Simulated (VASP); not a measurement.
# Timings for In2Al4As4P2: PBEsol and HSE06

The system is an interface cell of composition In2Al4As4P2. A run at the HSE06 level (12 atoms, 4×3×1 k mesh) needed 9.4 min in VASP, with 1 MPI rank on an Intel Xeon 6975P-C (Granite Rapids). Every run below took under ten minutes.

Cell: 12 atoms, edges of 4.156, 5.878 and 11.992 Å, angles of 90°. Single points with forces and stress, computed with VASP 6.6.1. Settings: plane waves to 400 eV with PAW (Al, As, In_d, P); no spin polarisation.
- PBEsol (6×4×2 mesh): 3.4 min with 1 MPI rank on an Intel Xeon; gap 1.02 eV, largest force 0.019 eV/Å
- HSE06 (4×3×1 mesh; PRECFOCK = Fast; also fields on a grid): 9.4 min with 1 MPI rank on an Intel Xeon 6975P-C (Granite Rapids); gap 1.94 eV, largest force 0.058 eV/Å

No cost ratio is given, since the runs differ in hardware and settings. The time of HSE06 includes a first step with PBE, which took 36 s.

Each step of the HSE06 run was launched with `mpirun -np 1 vasp_std > vasp.out`.

Each time is the wall time of a single run on a host shared with other jobs, which makes it rough. Gaps lie between the cell's highest filled and lowest empty level on the k mesh. Results belong to these settings; their convergence is not shown here.
